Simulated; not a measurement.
# How long does CCSD(T) take for CH5NTeZn?

CH5NTeZn (SMILES [NH2][Zn][CH2][TeH]) has 9 atoms, and is taken here as neutral and with spin multiplicity 1. A run at the CCSD(T)/def2-TZVPP level (246 basis functions) needed 3.7 min, on 4 threads of an Arm Neoverse V2. Every run below took under five minutes.

Neighbour distances include: C–Te 2.14 Å, Zn–N 1.82 Å, Zn–C 1.93 Å, Te–H 1.66 Å. Single points, computed with an electronic-structure code. Settings: core potential. Hardware for each run: 4 threads of an Arm Neoverse V2.

| Method | Basis | Energy (hartree) | Correlation energy (hartree) | HOMO–LUMO gap (eV) | Dipole (D) | Wall time | Notes |
| --- | --- | --- | --- | --- | --- | --- | --- |
| BLYP-D4 | def2-TZVPP (246 functions) | −2143.33007 | – | 3.31 | – | 2.0 s |  |
| revPBE-D4 | def2-TZVPP (246 functions) | −2143.23982 | – | 3.44 | – | 2.0 s |  |
| B97M-V | def2-TZVPP (246 functions) | −2142.94643 | – | 3.70 | – | 8.0 s |  |
| r²SCAN-D4 | def2-TZVPP (246 functions) | −2143.36044 | – | 3.88 | 2.03 | 4.5 s | also forces |
| CAM-B3LYP-D4 | def2-TZVPP (246 functions) | −2143.38935 | – | 7.34 | – | 3.4 s |  |
| HSE06-D4 | def2-TZVPP (246 functions) | −2142.96717 | – | 4.46 | – | 3.3 s |  |
| PBE0-D4 | def2-TZVPP (246 functions) | −2142.97633 | – | 5.22 | – | 3.0 s |  |
| PBE-QIDH | def2-TZVPP (246 functions) | −2142.54889 | – | – | – | 6.0 s | 15 frozen orbitals |
| MP2 | def2-QZVPP (446 functions) | −2141.70814 | −1.60353 | – | – | 16 s | 15 frozen orbitals |
| RPA@PBE | def2-TZVPP (246 functions) | −2141.87319 | −1.88936 | – | – | 5.5 s | 15 frozen orbitals |
| CCSD(T) | def2-TZVPP (246 functions) | −2141.42725 | −1.37136 | – | – | 3.7 min | 15 frozen orbitals |

With matching settings and hardware, PBE-QIDH/def2-TZVPP took about 3.0 times as long as BLYP-D4/def2-TZVPP, RPA@PBE/def2-TZVPP about 2.8 times and CCSD(T)/def2-TZVPP about 110 times. No ratio to BLYP-D4/def2-TZVPP is drawn for r²SCAN-D4/def2-TZVPP or MP2/def2-QZVPP, since the runs differ in settings.

The CCSD(T)/def2-TZVPP run was launched with `dft run in.yaml --threads 4 --pin off --events-out ev --progress --plain --max-ram 10444MiB`.

Times are wall-clock times, each measured once on a host shared with other jobs, which makes it rough. The program was a development build of December 2026, and later builds may differ in speed. Unless noted, its times include a search for a lower state from other starts. The results hold for the settings shown, and need not be converged.
